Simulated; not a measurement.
# What PBE and B2PLYP cost for WS

WS has 2 atoms, and is taken here with a charge of +1 and with spin multiplicity 2. A run at the B2PLYP/def2-QZVPP level (151 basis functions) took 15 s, on one NVIDIA H100 GPU and 2 threads of an AMD EPYC 7R13 (Zen 3). Every run below took under a minute.

Neighbour distances: W–S 2.05 Å. Single points, computed with an electronic-structure code. Settings: unrestricted; core potential.

| Method | Basis | Energy (hartree) | Correlation energy (hartree) | Wall time | Hardware | Notes |
| --- | --- | --- | --- | --- | --- | --- |
| LDA | def2-SVP (50 functions) | −463.28333 | – | 11 s | 1 thread, Arm Neoverse V1 |  |
| PBE | def2-SVP (50 functions) | −464.65705 | – | 16 s | 1 thread, Arm Neoverse V1 |  |
| r²SCAN | def2-SVP (50 functions) | −464.79645 | – | 6.5 s | 1 thread, Arm Neoverse V1 |  |
| HF | def2-SVP (50 functions) | −463.47634 | – | 4.0 s | 1 thread, Arm Neoverse V1 |  |
| B3LYP | def2-SVP (50 functions) | −464.82190 | – | 11 s | 1 thread, Arm Neoverse V1 |  |
| PBE0 | def2-SVP (50 functions) | −464.63036 | – | 7.0 s | 1 thread, Arm Neoverse V1 |  |
| ωB97M-V | def2-SVP (50 functions) | −464.66154 | – | 35 s | 1 thread, Arm Neoverse V1 |  |
| B2PLYP | def2-SVP (50 functions) | −464.44945 | – | 17 s | 1 thread, Arm Neoverse V1 | 9 frozen orbitals |
| B2PLYP | def2-QZVPP (151 functions) | −464.63842 | – | 15 s | 1 × NVIDIA H100 + 2 threads, AMD EPYC 7R13 (Zen 3) | 9 frozen orbitals |
| MP2 | def2-SVP (50 functions) | −463.70137 | −0.22503 | 9.0 s | 1 thread, Arm Neoverse V1 | 9 frozen orbitals |
| RPA@PBE | def2-SVP (50 functions) | −463.85325 | −0.41419 | 21 s | 1 thread, Arm Neoverse V1 | 9 frozen orbitals |

No ratio to PBE/def2-SVP is drawn for the higher levels, because of different hardware or settings or searches for a lower state. ⟨S²⟩ of the unrestricted determinant reaches 2.27, against 0.75 for a pure spin state.

The B2PLYP/def2-QZVPP run was launched with `dft run in.yaml --threads 2 --pin off --events-out ev --progress --plain --max-ram 16896MiB --backend cuda --devices 0, --max-vram 18GiB`.

Times are wall-clock times, each measured once on a host shared with other jobs, which makes it rough. Other jobs may have used the GPU too. The times of the program are those of a development build of December 2026. Unless noted, its times include a search for a lower state from other starts. The results hold for the settings shown, and need not be converged.
